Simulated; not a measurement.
# Timings for CH4GaNO: BLYP, CCSD(T) and more

CH4GaNO (SMILES OC=[N][GaH2]) has 8 atoms, and is taken here as neutral and with spin multiplicity 1. A run at the CCSD(T)/def2-TZVPP level (197 basis functions) finished in 34 s, on 2 threads of an AMD EPYC 9R45 (Zen 5).

Neighbour distances include: Ga–N 1.81 Å, C–O 1.35 Å, C–N 1.24 Å, Ga–H 1.56 Å. Single points, run with an electronic-structure code. Hardware for each run: 2 threads of an AMD EPYC 9R45 (Zen 5).

| Method | Basis | Energy (hartree) | Correlation energy (hartree) | HOMO–LUMO gap (eV) | Dipole (D) | Wall time | Notes |
| --- | --- | --- | --- | --- | --- | --- | --- |
| BLYP-D4 | def2-TZVPP (197 functions) | −2095.44426 | – | 3.99 | – | 0.90 s |  |
| revPBE-D4 | def2-TZVPP (197 functions) | −2095.22938 | – | 4.09 | – | 0.90 s |  |
| B97M-V | def2-TZVPP (197 functions) | −2095.00508 | – | 4.41 | – | 3.6 s |  |
| r²SCAN-D4 | def2-TZVPP (197 functions) | −2095.30397 | – | 4.57 | 0.09 | 2.0 s | also forces |
| HSE06-D4 | def2-TZVPP (197 functions) | −2094.95215 | – | 5.31 | – | 1.4 s |  |
| PBE0-D4 | def2-TZVPP (197 functions) | −2094.96128 | – | 6.08 | – | 1.4 s |  |
| ωB97X-V | def2-TZVPP (197 functions) | −2095.16927 | – | 10.35 | – | 3.3 s |  |
| PBE-QIDH | def2-TZVPP (197 functions) | −2094.59353 | – | – | – | 2.4 s | 12 frozen orbitals |
| MP2 | def2-QZVPP (380 functions) | −2093.98750 | −1.11864 | – | – | 8.5 s | 12 frozen orbitals |
| RPA@PBE | def2-TZVPP (197 functions) | −2094.04887 | −1.29799 | – | – | 2.8 s | 12 frozen orbitals |
| CCSD(T) | def2-TZVPP (197 functions) | −2093.69543 | −0.87517 | – | – | 34 s | 12 frozen orbitals |

With matching settings and hardware, PBE-QIDH/def2-TZVPP took about 0.67 times as long as B97M-V/def2-TZVPP, RPA@PBE/def2-TZVPP about 0.77 times and CCSD(T)/def2-TZVPP about 9.6 times. A ratio under one can come from fewer iterations or a quieter host. No ratio to B97M-V/def2-TZVPP is drawn for MP2/def2-QZVPP, since the runs differ in settings.

The CCSD(T)/def2-TZVPP run was launched with `dft run in.yaml --threads 2 --pin off --events-out ev --progress --plain --max-ram 4352MiB`.

Each time is the wall time of a single run on a host shared with other jobs, which makes it rough. The program was a development build of December 2026, and later builds may differ in speed. Unless noted, its times include a search for a lower state from other starts. The results hold for the settings shown, and need not be converged.
